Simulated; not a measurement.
# TaNH4SClF3 at 2 levels of theory: results, times and hardware

TaNH4SClF3 has 11 atoms, and is taken here as neutral and with spin multiplicity 1. A geometry optimisation at the PBE0-D4/def2-SVP level (144 basis functions) finished in 2.2 min, on 4 threads of an Arm Neoverse V2. Every run below took under five minutes.

Neighbour distances at the start include: Ta–Cl 2.33 Å, Ta–F 1.85 to 1.88 Å, Ta–N 2.09 Å, S–H 1.35 to 1.38 Å. No bond of normal length joins TaNH2ClF3 and H2S, which come within 2.26 Å. Geometry optimisation, run with an electronic-structure code. Settings: def2-SVP (144 functions); core potential. PBE0-D4 took 2.2 min on 4 threads of an Arm Neoverse V2. Result: energy −1271.22293 hartree, dipole 4.35 D.

Neighbour distances at the start include: Ta–Cl 2.44 Å, Ta–F 1.88 to 1.90 Å, Ta–N 1.95 Å, S–H 1.36 to 1.38 Å. No bond of normal length joins TaNH2ClF3 and H2S, which come within 2.57 Å. Geometry optimisation, computed with an electronic-structure code. Settings: def2-SVP (144 functions); core potential. PBE-D4 took 60 s on 4 threads of an Intel Xeon Platinum 8259CL (Cascade Lake). Result: energy −1271.20987 hartree, dipole 2.50 D.

The PBE0-D4 run was launched with `dft run input.yaml --threads 4 --pin off --max-ram 5120MiB --backend cpu --events-out ev --progress --plain --runs-dir out`.

Times are wall-clock times, each measured once on a host shared with other jobs, which makes it rough. The times of the program are those of a development build of December 2026. Unless noted, its times include a search for a lower state from other starts. The results hold for the settings shown, and need not be converged.
